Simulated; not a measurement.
# Timings for W18HSe35: PBE, HSE06 and more

The system is a supercell of composition W18HSe35. A run at the HSE06 level (54 atoms, 1×1×1 shifted k mesh) needed 2.0 min, on one NVIDIA H100 GPU and 2 threads of an AMD EPYC 7R13 (Zen 3), building on an earlier run. Every run below took under five minutes.

Cell: 54 atoms, edges of 9.750, 9.750 and 12.826 Å, angles of 90°, 90° and 120°, 19.55 Å³ per atom. Single points with forces, computed with an electronic-structure code. Settings: a 1×1×1 shifted k mesh; spin-polarised; total moment held. Each one ran with one NVIDIA H100 GPU and 2 threads of an AMD EPYC 7R13 (Zen 3).
- PBE (plane waves to 550 eV with PAW (an earlier set)): 4.8 s; gap 0.27 eV, largest force 0.033 eV/Å, net moment 1.00 μB
- r²SCAN (plane waves to 500 eV with PAW (an earlier set)): 14 s; gap 0.50 eV, largest force 0.387 eV/Å, net moment 1.00 μB
- HSE06 (plane waves to 420 eV with PAW (an earlier set); started from an earlier run; also populations, field gradients and analysis of states): 2.0 min; largest force 0.580 eV/Å

No ratio to PBE is drawn for r²SCAN or HSE06, since the runs differ in settings. At one k point in this cell, the results of HSE06 may be off.

Times are wall-clock times, each measured once on a host shared with other jobs, which makes it rough. Other jobs may have used the GPU too. The program was a development build of December 2026, and later builds may differ in speed. With spin, its times can include a search for a lower state. Gaps lie between the cell's highest filled and lowest empty level on the k mesh. The 1×1×1 mesh is coarse, and a denser one would cost more. Results belong to these settings; their convergence is not shown here.
